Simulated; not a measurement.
# Timings for GaBSiH6SO: BLYP, CCSD(T) and more

GaBSiH6SO has 11 atoms, and is taken here as neutral and with spin multiplicity 1. A run at the CCSD(T)/def2-TZVPP level (278 basis functions) finished in 93 s, on 4 threads of an Intel Xeon 6975P-C (Granite Rapids).

Neighbour distances include: Ga–B 2.07 Å, Si–S 2.27 Å, Si–O 1.64 Å, B–S 2.03 Å. Single points, run with an electronic-structure code. Hardware for each run: 4 threads of an Intel Xeon 6975P-C (Granite Rapids).

| Method | Basis | Energy (hartree) | Correlation energy (hartree) | HOMO–LUMO gap (eV) | Dipole (D) | Wall time | Notes |
| --- | --- | --- | --- | --- | --- | --- | --- |
| BLYP-D4 | def2-TZVPP (278 functions) | −2716.36925 | – | 3.53 | – | 2.4 s |  |
| revPBE-D4 | def2-TZVPP (278 functions) | −2716.04497 | – | 3.66 | – | 2.4 s |  |
| B97M-V | def2-TZVPP (278 functions) | −2715.77167 | – | 3.91 | – | 8.5 s |  |
| r²SCAN-D4 | def2-TZVPP (278 functions) | −2716.20652 | – | 4.02 | 3.93 | 5.0 s | also forces |
| HSE06-D4 | def2-TZVPP (278 functions) | −2715.67807 | – | 4.63 | – | 4.2 s |  |
| PBE0-D4 | def2-TZVPP (278 functions) | −2715.69879 | – | 5.39 | – | 4.0 s |  |
| ωB97X-V | def2-TZVPP (278 functions) | −2716.00405 | – | 9.46 | – | 9.0 s |  |
| PBE-QIDH | def2-TZVPP (278 functions) | −2715.16579 | – | – | – | 7.0 s | 21 frozen orbitals |
| MP2 | pcseg-2 (255 functions) | −2713.63657 | −0.80132 | – | – | 7.0 s | 21 frozen orbitals; also forces |
| RPA@PBE | def2-TZVPP (278 functions) | −2714.23000 | −1.47620 | – | – | 4.3 s | 21 frozen orbitals |
| CCSD(T) | def2-TZVPP (278 functions) | −2713.81086 | −0.97482 | – | – | 93 s | 21 frozen orbitals |

On like hardware and at like settings, PBE-QIDH/def2-TZVPP took about 3.0 times as long as BLYP-D4/def2-TZVPP, RPA@PBE/def2-TZVPP about 1.8 times and CCSD(T)/def2-TZVPP about 39 times. No ratio to BLYP-D4/def2-TZVPP is drawn for r²SCAN-D4/def2-TZVPP or MP2/pcseg-2, since the runs differ in settings.

The CCSD(T)/def2-TZVPP run was launched with `dft run in.yaml --threads 4 --pin off --events-out ev --progress --plain --max-ram 10444MiB`.

Each time is the wall time of a single run on a shared host, where other jobs can slow it. The program was a development build of December 2026, and later builds may differ in speed. Unless noted, its times include a search for a lower state from other starts. The results hold for the settings shown, and need not be converged.
